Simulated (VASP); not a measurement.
# How long does r²SCAN take for Ni3Al?

The system is a crystal of composition Ni3Al. A relaxation of cell and atoms at the r²SCAN level (4 atoms, 1×1×1 k mesh) finished in 64 s in VASP, with 1 MPI rank on an Intel Xeon Platinum 8259CL (Cascade Lake).

Starting cell: 4 atoms, space group Fm-3m, edges of 3.962 Å, angles of 60°, 11.00 Å³ per atom. Relaxations of cell and atoms, run with VASP 6.6.1. Settings: plane waves to 600 eV with PAW (Al, Ni); no spin polarisation.
- PBE (14×14×14 mesh): 2.0 min with 1 MPI rank on an Intel Xeon 6975P-C (Granite Rapids); relaxed volume 11.40 Å³/atom, no gap
- PBEsol (1×1×1 mesh): 18 s with 1 MPI rank on an Intel Xeon Platinum 8259CL (Cascade Lake); relaxed volume 11.20 Å³/atom, no gap
- r²SCAN (1×1×1 mesh): 64 s with 1 MPI rank on an Intel Xeon Platinum 8259CL (Cascade Lake); relaxed volume 11.21 Å³/atom, no gap

No ratio to PBE is drawn for r²SCAN, since the runs differ in hardware and settings. The time of r²SCAN includes a first step with PBE, which took 5.4 s.

Each step of the r²SCAN run was launched with `mpirun -np 1 vasp_gam > vasp.out`.

Each time is the wall time of a single run on a host shared with other jobs, which makes it rough. The 1×1×1 mesh is coarse, and a denser one would cost more. Results belong to these settings; their convergence is not shown here.
